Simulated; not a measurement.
NbSeBr3: results and run times by method

NbSeBr3 has 5 atoms, and is taken here with a charge of −1 and with spin multiplicity 2. A run at the PBE0-D4/def2-TZVPD level (268 basis functions) finished in 1.7 min, on 2 threads of an AMD EPYC 7R13 (Zen 3). Every run below took under five minutes.

Neighbour distances: Nb–Br 2.41 Å, Nb–Se 2.25 Å. Single points, computed with an electronic-structure code. Settings: def2-TZVPD (268 functions); unrestricted; no search from other starts; core potential. Hardware for each run: 2 threads of an AMD EPYC 7R13 (Zen 3).

Method   Energy (hartree)  Wall time  Notes
PBE-D4   −10179.86113      39 s       started from an earlier run
PBE0-D4  −10180.16677      1.7 min
ωB97X-V  −10180.36709      3.6 min    started from an earlier run

No ratio to PBE-D4 is drawn for PBE0-D4 or ωB97X-V, because of different settings or a start from an earlier run. The highest filled level lies above zero in at least one run, where the extra charge is then held only by the finite basis.

The PBE0-D4 run was launched with:
    dft run in.yaml --threads 2 --pin off --events-out ev --progress --plain --max-ram 32768MiB --backend cpu

Times are wall-clock times, each measured once on a shared host, where other jobs can slow it. The times of the program are those of a development build of December 2026. The results hold for the settings shown, and need not be converged.
